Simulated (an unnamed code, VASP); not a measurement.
# ThTe at 2 levels of theory: results, times and hardware

The system is a crystal of composition ThTe. A run at the PBE0 level (4 atoms, 3×3×3 k mesh) took 13 min in VASP, with 1 MPI rank on an AMD EPYC 9R45 (Zen 5).

Starting cell: 4 atoms, space group Cmcm, edges of 6.160, 6.160 and 5.120 Å, angles of 90°, 90° and 143.7°, 28.72 Å³ per atom. Relaxation at fixed volume, run with the unnamed code. Settings: plane waves to 420 eV with PAW; an 8×8×6 k mesh; no spin polarisation; PBEsol. Result: no gap.

Another cell: 4 atoms, space group Cmcm, edges of 4.885, 6.532 and 4.437 Å, angles of 90°, 90° and 68°, 32.83 Å³ per atom. Single point with forces, stress and fields on a grid, run with VASP 6.6.1. Settings: plane waves to 400 eV with PAW (Te, Th); a 3×3×3 k mesh; no spin polarisation. PBE0 took 13 min with 1 MPI rank on an AMD EPYC 9R45 (Zen 5). Result: no gap, pressure −4.2 GPa, largest force 3.959 eV/Å.

The forces show that the atoms are well away from equilibrium. The time of PBE0 includes a first step with PBE, which took 17 s.

Each step of the PBE0 run was launched with `mpirun -np 1 vasp_std > vasp.out`.

Each time is the wall time of a single run on a host shared with other jobs, which makes it rough. The 3×3×3 mesh is coarse, and a denser one would cost more. The results hold for the settings shown, and need not be converged.
